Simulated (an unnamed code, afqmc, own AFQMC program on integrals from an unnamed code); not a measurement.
# CH4MgO2: results and run times by method

CH4MgO2 (SMILES C[O][Mg][OH]) has 8 atoms, and is taken here as neutral and with spin multiplicity 1.

Neighbour distances: Mg–O 1.76 to 1.77 Å, C–O 1.38 Å, O–H 0.95 Å, C–H 1.10 Å. Single points, computed with the unnamed code.

| Method | Basis | Energy (hartree) | Correlation energy (hartree) | HOMO–LUMO gap (eV) | Dipole (D) | Wall time | Hardware | Notes |
| --- | --- | --- | --- | --- | --- | --- | --- | --- |
| BLYP-D4 | def2-TZVPP (181 functions) | −391.16453 | – | 3.73 | – | 1.4 s | 2 threads, AMD EPYC 7R13 (Zen 3) |  |
| revPBE-D4 | def2-TZVPP (181 functions) | −391.09435 | – | 3.87 | – | 1.3 s | 2 threads, AMD EPYC 7R13 (Zen 3) |  |
| B97M-V | def2-TZVPP (181 functions) | −391.09731 | – | 4.23 | – | 5.5 s | 2 threads, AMD EPYC 7R13 (Zen 3) |  |
| r²SCAN-D4 | def2-TZVPP (181 functions) | −391.06853 | – | 4.63 | 0.75 | 2.8 s | 2 threads, AMD EPYC 7R13 (Zen 3) | also forces |
| HSE06-D4 | def2-TZVPP (181 functions) | −390.86111 | – | 5.30 | – | 2.0 s | 2 threads, AMD EPYC 7R13 (Zen 3) |  |
| PBE0-D4 | def2-TZVPP (181 functions) | −390.87624 | – | 6.07 | – | 2.1 s | 2 threads, AMD EPYC 7R13 (Zen 3) |  |
| r²SCAN0-D4 | def2-TZVPP (181 functions) | −391.03533 | – | 6.60 | – | 3.0 s | 2 threads, AMD EPYC 7R13 (Zen 3) |  |
| B2PLYP | def2-TZVPP (181 functions) | −390.99776 | – | – | – | 3.5 s | 2 threads, AMD EPYC 7R13 (Zen 3) | 4 frozen orbitals |
| RPA@PBE | def2-TZVPP (181 functions) | −390.97449 | −1.32803 | – | – | 4.2 s | 2 threads, AMD EPYC 7R13 (Zen 3) | 4 frozen orbitals |
| CCSD(T) | def2-TZVPP (181 functions) | −390.59213 | −0.90637 | – | – | 2.1 s | 1 × NVIDIA H100 + 2 threads, AMD EPYC 7R13 (Zen 3) | 4 frozen orbitals |
| CCSD(T) | def2-QZVPP (354 functions) | −390.70511 | −0.99957 | – | – | 6.5 s | 1 × NVIDIA H100 + 2 threads, AMD EPYC 7R13 (Zen 3) | 4 frozen orbitals |

At the same numerical settings on the same kind of machine, B97M-V/def2-TZVPP took about 4.1 times as long as BLYP-D4/def2-TZVPP, and HSE06-D4/def2-TZVPP about 1.4 times. No ratio to BLYP-D4/def2-TZVPP is drawn for some of the others, because of different hardware or settings or possibly different loads on the hosts.

Another geometry was used too. Neighbour distances: Mg–O 1.76 to 1.77 Å, C–O 1.37 Å, O–H 0.95 Å, C–H 1.11 Å. Single point, computed with afqmc (an in-house AFQMC program). Settings: def2-TZVP (149 functions); 22 correlated electrons; integrals made beforehand; AFQMC/CISD (phaseless, with the CISD trial state; statistical error 0.36 millihartree) on one NVIDIA H100 GPU and 2 threads of an AMD EPYC 7R13 (Zen 3). Result: energy −390.41006 hartree.

The AFQMC/CISD/def2-TZVP run was launched with `afqmc ham --method phaseless --trial cisd --walkers 1100 --populations 20 --least-time 60 --time-step 0.005 --steps-per-block 50 --equilibration-blocks 28 --max-blocks 4000 --target-error 0.00028 --factor-cut 1e-05 --seed 9873 --release-times 0.24,0.51,0.99,1.5 --release-step 0.03 --release-every 4 --taylor-order 6`.

Times are wall-clock times, each measured once on a shared host, where other jobs can slow it. Other jobs may have used the GPU too. The unnamed code was a development build of December 2026, and later builds may differ in speed. Unless noted, its times include a search for a lower state from other starts. The results hold for the settings shown, and need not be converged.
